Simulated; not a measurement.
# C7H14O at 2 levels of theory: results, times and hardware

C7H14O has 22 atoms, and is taken here with a charge of +1 and with spin multiplicity 2. A run at the B3LYP5/cc-pVTZ level (436 basis functions) finished in 11 s, on one NVIDIA H100 GPU and 2 threads of an AMD EPYC 7R13 (Zen 3). Every run below took under a minute.

Neighbour distances: C–O 1.42 Å, C–C 1.52 Å, O–H 0.96 Å, C–H 1.09 to 1.10 Å. Single point with forces, run with an electronic-structure code. Settings: cc-pVTZ (436 functions); unrestricted. B3LYP5 took 11 s on one NVIDIA H100 GPU and 2 threads of an AMD EPYC 7R13 (Zen 3). Result: energy −349.96232 hartree.

Another geometry was used too. Neighbour distances: C–O 1.42 Å, C–C 1.52 to 1.53 Å, O–H 0.96 Å, C–H 1.09 to 1.10 Å. Single point with forces, computed with an electronic-structure code. Settings: def2-mTZVP (199 functions); restricted open-shell. SVWN5 took 36 s on 2 threads of an AMD EPYC 7R13 (Zen 3). Result: energy −347.05749 hartree.

The B3LYP5/cc-pVTZ run was launched with `dft run in.yaml --threads 2 --pin off --events-out ev --progress --plain --max-ram 22528MiB --backend cuda --devices 0, --max-vram 18GiB`.

Each time is the wall time of a single run on a host shared with other jobs, which makes it rough. Other jobs may have used the GPU too. The times of the program are those of a development build of December 2026. Unless noted, its times include a search for a lower state from other starts. Results belong to these settings; their convergence is not shown here.
